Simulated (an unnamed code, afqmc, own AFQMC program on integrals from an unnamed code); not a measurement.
# AlH4 at 15 levels of theory: results, times and hardware

AlH4 has 5 atoms, and is taken here as neutral and with spin multiplicity 2. A run at the full CI/cc-pVDZ level (38 basis functions) took 18 s in the unnamed code, on one NVIDIA H100 GPU and 2 threads of an AMD EPYC 7R13 (Zen 3).

Neighbour distances: Al–H 1.59 Å. No bond of normal length joins AlH2, H and H, which come within 0.94 Å. The geometry need not be a minimum. Single points, run with the unnamed code.

| Method | Basis | Energy (hartree) | Correlation energy (hartree) | Wall time | Hardware | Notes |
| --- | --- | --- | --- | --- | --- | --- |
| PBE | cc-pVDZ (38 functions) | −244.55513 | – | 1.0 s | 1 thread, AMD EPYC 7R13 (Zen 3) | unrestricted |
| r²SCAN | cc-pVDZ (38 functions) | −244.67361 | – | 1.2 s | 1 thread, AMD EPYC 7R13 (Zen 3) | unrestricted |
| HF | cc-pVDZ (38 functions) | −244.12159 | – | 0.37 s | 1 thread, AMD EPYC 7R13 (Zen 3) | unrestricted |
| B3LYP | cc-pVDZ (38 functions) | −244.73563 | – | 0.76 s | 1 thread, AMD EPYC 7R13 (Zen 3) | unrestricted |
| PBE0 | cc-pVDZ (38 functions) | −244.58299 | – | 0.79 s | 1 thread, AMD EPYC 7R13 (Zen 3) | unrestricted |
| ωB97M-V | cc-pVDZ (38 functions) | −244.65941 | – | 2.6 s | 1 thread, AMD EPYC 7R13 (Zen 3) | unrestricted |
| B2PLYP | cc-pVDZ (38 functions) | −244.57111 | – | 0.91 s | 1 thread, AMD EPYC 7R13 (Zen 3) | 5 frozen orbitals; unrestricted |
| MP2 | 6-31G (21 functions) | −244.12864 | −0.04778 | 0.18 s | 1 thread, AMD EPYC 7R43 (Zen 3) | 5 frozen orbitals; unrestricted |
| RPA@PBE | cc-pVDZ (38 functions) | −244.32734 | −0.21886 | 1.6 s | 1 thread, AMD EPYC 7R13 (Zen 3) | 5 frozen orbitals; unrestricted |
| MRCISD+Q(3,3) | cc-pVDZ (38 functions) | −244.24038 | – | 0.52 s | 1 thread, AMD EPYC 7R13 (Zen 3) | frozen core; restricted open-shell |
| CCSD(T) | cc-pVDZ (38 functions) | −244.23933 | −0.11773 | 0.80 s | 1 thread, AMD EPYC 7R13 (Zen 3) | 5 frozen orbitals; unrestricted |
| CCSDT(Q) | cc-pVDZ (38 functions) | −244.23997 | −0.11838 | 4.5 s | 1 thread, AMD EPYC 7R13 (Zen 3) | 5 frozen orbitals; unrestricted |
| CCSDTQ | cc-pVDZ (38 functions) | −244.23998 | −0.11839 | 9.0 s | 1 × NVIDIA H100 + 2 threads, AMD EPYC 7R13 (Zen 3) | 5 frozen orbitals; unrestricted |
| full CI | cc-pVDZ (38 functions) | −244.23997 | – | 18 s | 1 × NVIDIA H100 + 2 threads, AMD EPYC 7R13 (Zen 3) | 5 frozen orbitals; restricted open-shell |

No ratio to PBE/cc-pVDZ is drawn for the higher levels, because of different hardware or settings or searches for a lower state. CCSDTQ/cc-pVDZ lies 0.65 millihartree below CCSD(T)/cc-pVDZ.

Another geometry was used too. Neighbour distances: Al–H 1.59 to 1.89 Å, H–H 0.75 Å. The geometry need not be a minimum. Single point, run with afqmc (an in-house AFQMC program). Settings: cc-pVTZ (90 functions); unrestricted; 7 correlated electrons; integrals made beforehand. AFQMC/HF (phaseless, with the HF trial state; statistical error 0.61 millihartree) result: energy −244.26810 hartree.

The full CI/cc-pVDZ run was launched with `dft run in.yaml --threads 2 --pin off --events-out ev --progress --plain --max-ram 16896MiB --backend cuda --devices 0, --max-vram 18GiB`.

Each time is the wall time of a single run on a shared host, where other jobs can slow it. Other jobs may have used the GPU too. The times of the unnamed code are those of a development build of December 2026. Unless noted, its times include a search for a lower state from other starts. Results belong to these settings; their convergence is not shown here.
